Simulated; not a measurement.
# How long does r²SCAN take for SrPt?

The system is a crystal of composition SrPt. A run at the r²SCAN level (2 atoms, 10×10×10 k mesh) needed 4.9 s, on 2 threads of an Arm Neoverse V2. Every run below took under a minute.

Cell: 2 atoms, space group Pm-3m, edges of 3.688 Å, angles of 90°, 25.09 Å³ per atom. Single points with forces, stress and populations, computed with an electronic-structure code. Settings: a 10×10×10 k mesh; no spin polarisation. Each one ran with 2 threads of an Arm Neoverse V2.

| Method | Basis | Gap (eV) | Pressure (GPa) | Wall time | Notes |
| --- | --- | --- | --- | --- | --- |
| LDA | PAW, 420 eV | none | −5.9 | 1.8 s |  |
| PBEsol | PAW, 420 eV | none | −3.5 | 1.8 s |  |
| r²SCAN | PAW, 500 eV | none | −1.4 | 4.9 s | also fields on a grid |

No ratio to LDA is drawn for r²SCAN, since the runs differ in settings.

Starting cell: 2 atoms, space group Pm-3m, edges of 3.895 Å, angles of 90°, 29.54 Å³ per atom. Relaxation of cell and atoms, computed with an electronic-structure code. Settings: plane waves to 500 eV with PAW; a 12×12×12 k mesh; no spin polarisation. r²SCAN took 50 s on 1 thread of an Arm Neoverse V2. Result: relaxed volume 24.54 Å³/atom, no gap.

The r²SCAN (single point) run was launched with `dft run input.yaml --threads 2 --pin off --max-ram 2662MiB --backend cpu --events-out ev --progress --plain --runs-dir out`.

Times are wall-clock times, each measured once on a shared host, where other jobs can slow it. The program was a development build of December 2026, and later builds may differ in speed. The results hold for the settings shown, and need not be converged.
